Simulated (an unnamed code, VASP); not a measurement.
# How long does r²SCAN take for BeCd2O3?

The system is a crystal of composition BeCd2O3. A relaxation of cell and atoms at the r²SCAN+rVV10 level (6 atoms, 6×6×6 k mesh) needed 54 min in VASP, with 1 MPI rank on an Intel Xeon.

Starting cell: 6 atoms, space group Cmmm, edges of 4.789, 4.789 and 3.613 Å, angles of 90°, 90° and 106.8°, 13.22 Å³ per atom. Relaxation of cell and atoms, computed with VASP 6.6.1. Settings: plane waves to 660 eV with PAW (Be, Cd, O); a 6×6×6 k mesh; no spin polarisation. r²SCAN+rVV10 took 54 min with 1 MPI rank on an Intel Xeon. Result: relaxed volume 13.27 Å³/atom, no gap.

The time of r²SCAN+rVV10 includes a first relaxation with PBE, which took 9.6 min.

Starting cell: 6 atoms, space group Cmmm, edges of 4.736, 4.736 and 3.760 Å, angles of 90°, 90° and 118.5°, 12.36 Å³ per atom. Relaxation of cell and atoms, computed with the unnamed code. Settings: plane waves to 420 eV with PAW; a 6×6×6 k mesh; no spin polarisation; PBEsol. Result: relaxed volume 13.22 Å³/atom, no gap.

Each step of the r²SCAN+rVV10 run was launched with `mpirun -np 1 vasp_std > vasp.out`.

Each time is the wall time of a single run on a shared host, where other jobs can slow it. The unnamed code was a development build of December 2026. Results belong to these settings; their convergence is not shown here.
